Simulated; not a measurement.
# C4HCoO4 at 7 levels of theory: results, times and hardware

C4HCoO4 has 10 atoms, and is taken here as neutral and with spin multiplicity 3, which need not be its ground state. A run at the MP2/def2-TZVP level (299 basis functions) needed 23 s, on 4 threads of an Arm Neoverse V2, building on an earlier run. Every run below took under a minute.

Neighbour distances: Co–C 1.84 to 1.94 Å, C–O 1.14 to 1.15 Å, Co–H 1.54 Å. Single points, computed with an electronic-structure code. Settings: def2-TZVP (299 functions); unrestricted; no search from other starts; started from an earlier run. Each run used 4 threads of an Arm Neoverse V2.

| Method | Energy (hartree) | Correlation energy (hartree) | Wall time | Notes |
| --- | --- | --- | --- | --- |
| PBE-D4 | −1836.22981 | – | 7.5 s |  |
| r²SCAN-D4 | −1836.68900 | – | 17 s |  |
| HF | −1832.96884 | – | 34 s |  |
| BHLYP-D4 | −1836.55585 | – | 31 s |  |
| PBE0-D4 | −1836.15434 | – | 21 s |  |
| ωB97M-V | −1836.69609 | – | 54 s |  |
| MP2 | −1835.16808 | −2.19922 | 23 s | 13 frozen orbitals |

No ratio to PBE-D4 is drawn for the higher levels, because of a start from an earlier run. ⟨S²⟩ of the unrestricted determinant reaches 2.16, against 2.00 for a pure spin state.

The MP2 run was launched with `dft run in.yaml --threads 4 --pin off --events-out ev --progress --plain --max-ram 8704MiB`.

Times are wall-clock times, each measured once on a shared host, where other jobs can slow it. The times of the program are those of a development build of December 2026. Results belong to these settings; their convergence is not shown here.
